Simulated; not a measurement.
The cost of calculations on MgH3

MgH3 has 4 atoms, and is taken here with a charge of +1 and with spin multiplicity 3, which need not be its ground state. A run at the full CI/cc-pVTZ level (76 basis functions) finished in 34 s, on 1 thread of an Arm Neoverse V1. Every run below took under a minute.

Neighbour distances: Mg–H 1.88 Å. The geometry need not be a minimum. Single points, run with an electronic-structure code.

Method          Basis                       Energy (hartree)  Correlation energy (hartree)  Wall time  Hardware                                            Notes
PBE             cc-pVTZ (76 functions)      −201.27693        –                             1.4 s      1 thread, Arm Neoverse V1                           unrestricted
B97M-V          cc-pVTZ (76 functions)      −201.36226        –                             6.0 s      1 thread, Arm Neoverse V1                           unrestricted
r²SCAN          cc-pVTZ (76 functions)      −201.38413        –                             2.9 s      1 thread, Arm Neoverse V1                           unrestricted
HF              cc-pVTZ (76 functions)      −200.92212        –                             0.33 s     1 thread, Arm Neoverse V1                           unrestricted
B3LYP           cc-pVTZ (76 functions)      −201.43590        –                             1.8 s      1 thread, Arm Neoverse V1                           unrestricted
PBE0            cc-pVTZ (76 functions)      −201.29465        –                             1.4 s      1 thread, Arm Neoverse V1                           unrestricted
ωB97M-V         cc-pVTZ (76 functions)      −201.36630        –                             6.0 s      1 thread, Arm Neoverse V1                           unrestricted
B2PLYP          cc-pVTZ (76 functions)      −201.28492        –                             1.8 s      1 thread, Arm Neoverse V1                           5 frozen orbitals; unrestricted
RPA@PBE         cc-pVTZ (76 functions)      −201.04277        −0.14024                      1.8 s      1 thread, Arm Neoverse V1                           5 frozen orbitals; unrestricted
SC-NEVPT2(4,4)  cc-pVTZ (76 functions)      −200.95710        –                             1.7 s      1 thread, Arm Neoverse V2                           frozen core; restricted open-shell
CCSD(T)         cc-pVTZ (76 functions)      −200.96705        −0.04491                      1.9 s      1 thread, Arm Neoverse V1                           5 frozen orbitals; unrestricted
CCSD(T)         cc-pVQZ (149 functions)     −200.96996        −0.04608                      12 s       1 × NVIDIA H100 + 2 threads, AMD EPYC 7R13 (Zen 3)  5 frozen orbitals; unrestricted; also forces
CCSD(T)         def2-QZVPP (153 functions)  −200.96992        −0.04564                      3.7 s      4 threads, Arm Neoverse V2                          5 frozen orbitals; unrestricted
CCSDT           6-31G* (25 functions)       −200.92545        −0.03271                      0.87 s     1 thread, Arm Neoverse V2                           5 frozen orbitals; unrestricted
CCSDT(Q)        cc-pVTZ (76 functions)      −200.96726        −0.04512                      33 s       1 thread, Arm Neoverse V1                           5 frozen orbitals; unrestricted
CCSDTQ          STO-3G (12 functions)       −198.48847        −0.02700                      3.5 s      1 thread, Arm Neoverse V2                           5 frozen orbitals; unrestricted
full CI         cc-pVTZ (76 functions)      −200.96720        –                             34 s       1 thread, Arm Neoverse V1                           5 frozen orbitals; restricted open-shell

No ratio to PBE/cc-pVTZ is drawn for the higher levels, because of different hardware or settings or searches for a lower state. ⟨S²⟩ of the unrestricted determinant reaches 2.24, against 2.00 for a pure spin state. CCSDT(Q)/cc-pVTZ lies 0.21 millihartree below CCSD(T)/cc-pVTZ. The T1 diagnostic reaches 0.046, so coupled cluster is less dependable here than usual.

The full CI/cc-pVTZ run was launched with:
    dft run in.yaml --threads 1 --pin off --events-out ev --progress --plain --max-ram 2393MiB

Each time is the wall time of a single run on a host shared with other jobs, which makes it rough. Other jobs may have used the GPU too. The program was a development build of December 2026, and later builds may differ in speed. Unless noted, its times include a search for a lower state from other starts. Results belong to these settings; their convergence is not shown here.
